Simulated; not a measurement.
# Timings for B9Si: PBE, PBE0 and more

B9Si has 10 atoms, and is taken here with a charge of +1 and with spin multiplicity 1. A run at the PBE0-D4/def2-TZVP level (316 basis functions) finished in 6.5 s, on 4 threads of an Arm Neoverse V2.

Neighbour distances: B–Si 1.99 to 2.05 Å, B–B 1.58 to 1.87 Å. Single points, run with an electronic-structure code. Settings: def2-TZVP (316 functions); no search from other starts. Hardware for each run: 4 threads of an Arm Neoverse V2.

| Method | Energy (hartree) | HOMO–LUMO gap (eV) | Wall time | Notes |
| --- | --- | --- | --- | --- |
| PBE-D4 | −512.23550 | 0.56 | 4.0 s | started from an earlier run |
| r²SCAN-D4 | −512.53999 | 0.67 | 8.0 s | started from an earlier run |
| PBE0-D4 | −512.27625 | 1.92 | 6.5 s |  |

No ratio to PBE-D4 is drawn for r²SCAN-D4 or PBE0-D4, because of different settings or a start from an earlier run.

The PBE0-D4 run was launched with `dft run in.yaml --threads 4 --pin off --events-out ev --progress --plain --max-ram 6963MiB`.

Times are wall-clock times, each measured once on a shared host, where other jobs can slow it. The program was a development build of December 2026, and later builds may differ in speed. Results belong to these settings; their convergence is not shown here.
